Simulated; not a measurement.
# How long does CCSD(T) take for Au2Te?

Au2Te has 3 atoms, and is taken here with a charge of +1 and with spin multiplicity 2. A run at the CCSD(T)/def2-SVP level (90 basis functions) took 9.5 s, on 4 threads of an Arm Neoverse V2, building on an earlier run. Every run below took under ten seconds.

Neighbour distances: Au–Te 2.50 Å. Single points, computed with an electronic-structure code. Settings: unrestricted; no search from other starts; core potential; started from an earlier run. Each run used 4 threads of an Arm Neoverse V2.

| Method | Basis | Energy (hartree) | Correlation energy (hartree) | Wall time | Notes |
| --- | --- | --- | --- | --- | --- |
| LDA | def2-TZVP (130 functions) | −538.50872 | – | 1.0 s |  |
| PBE-D4 | def2-TZVP (130 functions) | −539.37135 | – | 2.1 s |  |
| B97M-V | def2-TZVP (130 functions) | −539.24674 | – | 9.0 s |  |
| r²SCAN-D4 | def2-TZVP (130 functions) | −539.50792 | – | 4.8 s |  |
| B3LYP-D4 | def2-TZVP (130 functions) | −539.47711 | – | 2.7 s |  |
| PBE0-D4 | def2-TZVP (130 functions) | −539.29200 | – | 3.8 s | also forces |
| r²SCANh-D4 | def2-TZVP (130 functions) | −539.44724 | – | 5.5 s |  |
| B2PLYP | def2-TZVP (130 functions) | −538.71663 | – | 4.2 s | 4 frozen orbitals |
| MP2 | def2-TZVP (130 functions) | −537.67792 | −1.25221 | 2.0 s | 4 frozen orbitals |
| RPA@PBE | def2-TZVP (130 functions) | −537.95383 | −1.60657 | 4.3 s | 4 frozen orbitals |
| CCSD(T) | def2-SVP (90 functions) | −537.16104 | −0.76462 | 9.5 s | 4 frozen orbitals |

No ratio to PBE-D4/def2-TZVP is drawn for the higher levels, because of different settings or a start from an earlier run.

The CCSD(T)/def2-SVP run was launched with `dft run in.yaml --threads 4 --pin off --events-out ev --progress --plain --max-ram 3916MiB`.

Each time is the wall time of a single run on a host shared with other jobs, which makes it rough. The times of the program are those of a development build of December 2026. Results belong to these settings; their convergence is not shown here.
